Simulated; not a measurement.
# Timings for C4H5B2Cl: HF and r²SCAN

C4H5B2Cl (SMILES BB1C=CC(Cl)=C1) has 12 atoms, and is taken here as neutral and with spin multiplicity 1. A run at the r²SCAN-D4/def2-SVP level (127 basis functions) needed 1.6 s, on 2 threads of an Intel Xeon 6975P-C (Granite Rapids). Every run below took under ten seconds.

Neighbour distances include: C–Cl 1.71 Å, C–C 1.33 to 1.48 Å, B–C 1.58 to 1.60 Å, B–B 1.61 Å. Single points, run with an electronic-structure code. Each run used 2 threads of an Intel Xeon 6975P-C (Granite Rapids).

| Method | Basis | Energy (hartree) | HOMO–LUMO gap (eV) | Wall time | Notes |
| --- | --- | --- | --- | --- | --- |
| r²SCAN-D4 | def2-SVP (127 functions) | −664.78337 | 2.14 | 1.6 s | no search from other starts |
| HF | STO-3G (44 functions) | −655.75994 | – | 0.22 s |  |

No ratio is drawn from the two times, since the runs differ in settings.

The r²SCAN-D4/def2-SVP run was launched with `dft run input.yaml --threads 2 --pin off --max-ram 5220MiB --events-out events.jsonl --progress --plain --runs-dir runs`.

Each time is the wall time of a single run on a shared host, where other jobs can slow it. The times of the program are those of a development build of December 2026. Unless noted, its times include a search for a lower state from other starts. The results hold for the settings shown, and need not be converged.
